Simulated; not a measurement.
# The cost of calculations on Ti3O5

The system is a crystal of composition Ti3O5. A run at the HSE06 level (16 atoms, 4×4×2 k mesh) took 37 s, on 8 threads of an Intel Xeon Platinum 8259CL (Cascade Lake).

Starting cell: 16 atoms, space group C2/m, edges of 5.244, 5.244 and 9.961 Å, angles of 91.7°, 91.7° and 42.3°, 11.52 Å³ per atom. Relaxations of cell and atoms, run with an electronic-structure code. Settings: a 6×6×3 k mesh.
- PBE+U (plane waves to 420 eV with PAW; U = 4 eV on Ti; no spin polarisation): 86 s on 8 threads of an Intel Xeon Platinum 8488C (Sapphire Rapids); relaxed volume 11.95 Å³/atom, no gap
- PBEsol (plane waves to 420 eV with PAW; spin-polarised; also populations): 2.7 min on 8 threads of an AMD EPYC 7R43 (Zen 3); relaxed volume 11.26 Å³/atom, no gap, net moment 1.42 μB
- r²SCAN (plane waves to 500 eV with PAW; spin-polarised; also populations): 5.9 min on 8 threads of an Arm Neoverse V1; relaxed volume 11.46 Å³/atom, no gap, net moment 2.00 μB

No ratio to PBE+U is drawn for r²SCAN, since the runs differ in hardware and settings.

Another cell: 16 atoms, space group C2/m, edges of 5.262, 5.262 and 9.356 Å, angles of 91.1°, 91.1° and 43°, 11.03 Å³ per atom. Single point, run with an electronic-structure code. Settings: plane waves to 420 eV with PAW; a 4×4×2 k mesh; no spin polarisation. HSE06 took 37 s on 8 threads of an Intel Xeon Platinum 8259CL (Cascade Lake). Result: no gap.

The HSE06 run was launched with `dft run input.yaml --threads 8 --pin off --max-ram 16384MiB --backend cpu --events-out ev --progress --plain --runs-dir out`.

Each time is the wall time of a single run on a shared host, where other jobs can slow it. The program was a development build of December 2026, and later builds may differ in speed. With spin, its times can include a search for a lower state. Some runs may not have reached the lowest state. The results hold for the settings shown, and need not be converged.
